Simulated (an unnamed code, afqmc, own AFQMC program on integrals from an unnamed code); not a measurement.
# Timings for ZrHOCl2: PBE and more

ZrHOCl2 has 5 atoms, and is taken here as neutral and with spin multiplicity 2.

Neighbour distances: Zr–Cl 2.36 Å, Zr–O 1.89 Å, O–H 0.96 Å. Single points, run with the unnamed code. Settings: unrestricted; core potential.

| Method | Basis | Energy (hartree) | Correlation energy (hartree) | Wall time | Hardware | Notes |
| --- | --- | --- | --- | --- | --- | --- |
| PBE | def2-TZVP (151 functions) | −1043.10268 | – | 3.8 s | 2 threads, AMD EPYC 7R13 (Zen 3) |  |
| r²SCAN | def2-TZVP (151 functions) | −1043.47581 | – | 7.5 s | 2 threads, AMD EPYC 7R13 (Zen 3) |  |
| B3LYP | def2-TZVP (151 functions) | −1043.59239 | – | 5.5 s | 2 threads, AMD EPYC 7R13 (Zen 3) |  |
| PBE0 | def2-TZVP (151 functions) | −1043.14926 | – | 6.5 s | 2 threads, AMD EPYC 7R13 (Zen 3) |  |
| ωB97M-V | def2-TZVP (151 functions) | −1043.39416 | – | 36 s | 2 threads, AMD EPYC 7R13 (Zen 3) |  |
| B2PLYP | def2-TZVP (151 functions) | −1043.07971 | – | 9.0 s | 2 threads, AMD EPYC 7R13 (Zen 3) | 15 frozen orbitals |
| CCSD(T) | def2-TZVPP (185 functions) | −1042.04716 | −0.77359 | 7.5 s | 1 × NVIDIA H100 + 2 threads, AMD EPYC 7R13 (Zen 3) | 15 frozen orbitals |
| CCSD(T) | def2-QZVPP (308 functions) | −1042.14374 | −0.83784 | 19 s | 1 × NVIDIA H100 + 2 threads, AMD EPYC 7R13 (Zen 3) | 15 frozen orbitals |

No ratio to PBE/def2-TZVP is drawn for the higher levels, because of different hardware or settings or searches for a lower state.

The geometry is the same as above. Single point, computed with afqmc (an in-house AFQMC program). Settings: def2-TZVP (151 functions); unrestricted; 25 correlated electrons; integrals made beforehand. AFQMC/CISD (phaseless, with the CISD trial state; statistical error 0.68 millihartree) on one NVIDIA H100 GPU and 4 threads of an AMD EPYC 7R13 (Zen 3): energy −1042.02680 hartree.

The AFQMC/CISD/def2-TZVP run was launched with `afqmc ham --method phaseless --trial cisd --walkers 400 --populations 10 --least-time 60 --time-step 0.005 --steps-per-block 50 --equilibration-blocks 40 --max-blocks 4000 --target-error 0.0003 --factor-cut 1e-05 --start spin_pure --seed 4107 --release-times 0.24,0.48,0.8,1.2 --release-step 0.04 --release-every 5 --taylor-order 6`.

Times are wall-clock times, each measured once on a shared host, where other jobs can slow it. Other jobs may have used the GPU too. The times of the unnamed code are those of a development build of December 2026. Unless noted, its times include a search for a lower state from other starts. The results hold for the settings shown, and need not be converged.
